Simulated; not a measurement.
# How long does r²SCAN take for WF2?

The system is a crystal of composition WF2. A relaxation of cell and atoms at the r²SCAN+U level (3 atoms, 8×8×8 k mesh) took 45 s, on 1 thread of an Arm Neoverse N1. Every run below took under a minute.

Starting cell: 3 atoms, space group Fm-3m, edges of 3.363 Å, angles of 60°, 8.96 Å³ per atom. Relaxations of cell and atoms, run with an electronic-structure code. Settings: an 8×8×8 k mesh; no spin polarisation.

| Method | Basis | Relaxed volume (Å³/atom) | Gap (eV) | Wall time | Hardware | Notes |
| --- | --- | --- | --- | --- | --- | --- |
| PBE | PAW, 420 eV | 12.01 | none | 20 s | 1 thread, Intel Xeon at 2.5 GHz (Skylake/Cascade Lake) |  |
| PBEsol | PAW, 420 eV | 11.38 | none | 6.3 s | 1 thread, Intel Xeon Platinum 8488C (Sapphire Rapids) |  |
| r²SCAN+U | PAW, 500 eV | 12.39 | 2.23 | 45 s | 1 thread, Arm Neoverse N1 | U = 6.2 eV on W |

No ratio to PBE is drawn for r²SCAN+U, since the runs differ in hardware and settings.

The r²SCAN+U run was launched with `dft run input.yaml --threads 1 --pin off --max-ram 2560MiB --backend cpu --events-out ev --progress --plain --runs-dir out`.

Times are wall-clock times, each measured once on a shared host, where other jobs can slow it. The times of the program are those of a development build of December 2026. Gaps are read on the k mesh, which can miss the band edges. The results hold for the settings shown, and need not be converged.
